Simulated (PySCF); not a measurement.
# C4H3N2: results and run times by method

C4H3N2 (SMILES C1=CN=C[N-]C=1) has 9 atoms, and is taken here with a charge of −1 and with spin multiplicity 1. A run at the PBE0-D3(BJ)/ma-def2-TZVP level (228 basis functions) took 13 s in PySCF, on 1 thread of an Intel Xeon at 2.8 GHz.

Neighbour distances: C–N 1.33 to 1.35 Å, C–C 1.41 Å, C–H 1.10 Å. Single points, run with PySCF 2.14.0 (with in-house routines). Settings: ma-def2-TZVP (228 functions); density fitting. Each run used 1 thread of an Intel Xeon at 2.8 GHz.
- BLYP-D3(BJ): 25 s; energy −263.73197 hartree, HOMO–LUMO gap 1.99 eV
- OPBE: 24 s; energy −263.67306 hartree, HOMO–LUMO gap 1.78 eV
- LC-ωPBE: 23 s; energy −263.59326 hartree, HOMO–LUMO gap 7.24 eV
- PBE0-D3(BJ) (also fields on a grid): 13 s; energy −263.48920 hartree, HOMO–LUMO gap 3.66 eV

On like hardware and at like settings, LC-ωPBE took about 0.89 times as long as BLYP-D3(BJ). A ratio under one can come from fewer iterations or a quieter host. No ratio to BLYP-D3(BJ) is drawn for PBE0-D3(BJ), since the runs differ in settings. The highest filled level lies above zero in at least one run, where the extra charge is then held only by the finite basis.

Times are wall-clock times, each measured once on a host shared with other jobs, which makes it rough. The results hold for the settings shown, and need not be converged.
